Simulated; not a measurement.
# Timings for C3H9NaSi: HF and r²SCAN

C3H9NaSi (SMILES CC(C)[SiH2][Na]) has 14 atoms, and is taken here as neutral and with spin multiplicity 1. A run at the r²SCAN-D4/def2-SVP level (120 basis functions) took 5.4 s, on 2 threads of an Intel Xeon at 2.5 GHz (Skylake/Cascade Lake).

Neighbour distances include: Na–Si 2.75 Å, Si–C 1.92 Å, C–C 1.52 Å, Si–H 1.49 Å. Single points, computed with an electronic-structure code. Each one ran with 2 threads of an Intel Xeon at 2.5 GHz (Skylake/Cascade Lake).
- r²SCAN-D4 (def2-SVP, 120 functions; no search from other starts): 5.4 s; energy −571.13288 hartree
- HF (STO-3G, 42 functions): 0.74 s; energy −562.88549 hartree

No ratio is drawn from the two times, since the runs differ in settings.

The r²SCAN-D4/def2-SVP run was launched with `dft run input.yaml --threads 2 --pin off --max-ram 4350MiB --events-out events.jsonl --progress --plain --runs-dir runs`.

Each time is the wall time of a single run on a host shared with other jobs, which makes it rough. The program was a development build of December 2026, and later builds may differ in speed. Unless noted, its times include a search for a lower state from other starts. Results belong to these settings; their convergence is not shown here.
